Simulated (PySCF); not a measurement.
# How long does PBE0 take for CH9N2?

CH9N2 has 12 atoms, and is taken here with a charge of +1 and with spin multiplicity 1. An NMR calculation at the PBE0/pcSseg-2 level (234 basis functions) finished in 31 s in PySCF, on 1 thread of an Arm Neoverse V1. Every run below took under a minute.

Neighbour distances: C–N 1.48 Å, N–H 1.02 to 1.11 Å, C–H 1.09 to 1.10 Å. No bond of normal length joins NH3 and CH6N, which come within 1.61 Å. NMR calculation with field gradients, computed with PySCF 2.14.0 (with in-house routines). Settings: pcSseg-2 (234 functions); density fitting. PBE0 took 31 s on 1 thread of an Arm Neoverse V1. Result: mean C shielding 156.7 ppm, mean H shielding 27.21 ppm, HOMO–LUMO gap 9.15 eV.

Another geometry was used too. Neighbour distances: C–N 1.48 Å, N–H 1.02 to 1.11 Å, C–H 1.09 to 1.10 Å. No bond of normal length joins CH6N and NH3, which come within 1.61 Å. TDDFT calculation with polarisability, computed with PySCF 2.14.0 (with in-house routines). Settings: def2-SVPD (132 functions); density fitting. CAM-B3LYP (6 singlets and 2 triplets) took 14 s on 1 thread of an Arm Neoverse V1. Result: lowest singlet excitation 8.16 eV, HOMO–LUMO gap 11.49 eV.

Each time is the wall time of a single run on a shared host, where other jobs can slow it. The results hold for the settings shown, and need not be converged.
